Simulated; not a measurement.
# The cost of calculations on SiN2

SiN2 has 3 atoms, and is taken here as neutral and with spin multiplicity 1. A run at the CCSD(T)/def2-QZVPP level (184 basis functions) finished in 89 s, on 1 thread of an Arm Neoverse N1. Every run below took under five minutes.

Neighbour distances: Si–N 1.74 Å, N–N 1.14 Å. Single points, run with an electronic-structure code.

| Method | Basis | Energy (hartree) | Correlation energy (hartree) | Wall time | Hardware | Notes |
| --- | --- | --- | --- | --- | --- | --- |
| BLYP | def2-QZVPP (184 functions) | −398.98713 | – | 37 s | 1 thread, Arm Neoverse N1 | unrestricted |
| PBE | def2-QZVPP (184 functions) | −398.72758 | – | 35 s | 1 thread, Arm Neoverse N1 | unrestricted |
| B97M-V | def2-QZVPP (184 functions) | −398.88945 | – | 2.1 min | 1 thread, Arm Neoverse N1 | unrestricted |
| r²SCAN | def2-QZVPP (184 functions) | −398.90433 | – | 82 s | 1 thread, Arm Neoverse N1 | unrestricted |
| HF | def2-QZVPP (184 functions) | −397.82421 | – | 44 s | 1 thread, Arm Neoverse N1 | unrestricted |
| B3LYP | def2-QZVPP (184 functions) | −399.00496 | – | 29 s | 1 thread, Arm Neoverse N1 | unrestricted |
| PBE0 | def2-QZVPP (184 functions) | −398.73554 | – | 33 s | 1 thread, Arm Neoverse N1 | unrestricted |
| ωB97M-V | def2-QZVPP (184 functions) | −398.93054 | – | 2.1 min | 1 thread, Arm Neoverse N1 | unrestricted |
| B2PLYP | def2-QZVPP (184 functions) | −398.79452 | – | 64 s | 1 thread, Arm Neoverse N1 | 7 frozen orbitals; unrestricted |
| RPA@PBE | cc-pVDZ (46 functions) | −398.33362 | −0.59492 | 3.5 s | 1 thread, Intel Xeon 6975P-C (Granite Rapids) | 7 frozen orbitals; unrestricted |
| CCSD(T) | def2-QZVPP (184 functions) | −398.33367 | −0.54917 | 89 s | 1 thread, Arm Neoverse N1 | 7 frozen orbitals |
| CCSDT(Q) | cc-pVDZ (46 functions) | −398.16927 | −0.44025 | 8.5 s | 1 thread, Intel Xeon 6975P-C (Granite Rapids) | 7 frozen orbitals |

No ratio to PBE/def2-QZVPP is drawn for the higher levels, because of different hardware or settings or searches for a lower state. ⟨S²⟩ of the unrestricted determinant reaches 1.13, against 0.00 for a pure spin state.

The CCSD(T)/def2-QZVPP run was launched with `dft run in.yaml --threads 1 --pin off --events-out ev --progress --plain --max-ram 2393MiB`.

Times are wall-clock times, each measured once on a shared host, where other jobs can slow it. The program was a development build of December 2026, and later builds may differ in speed. Unless noted, its times include a search for a lower state from other starts. Results belong to these settings; their convergence is not shown here.
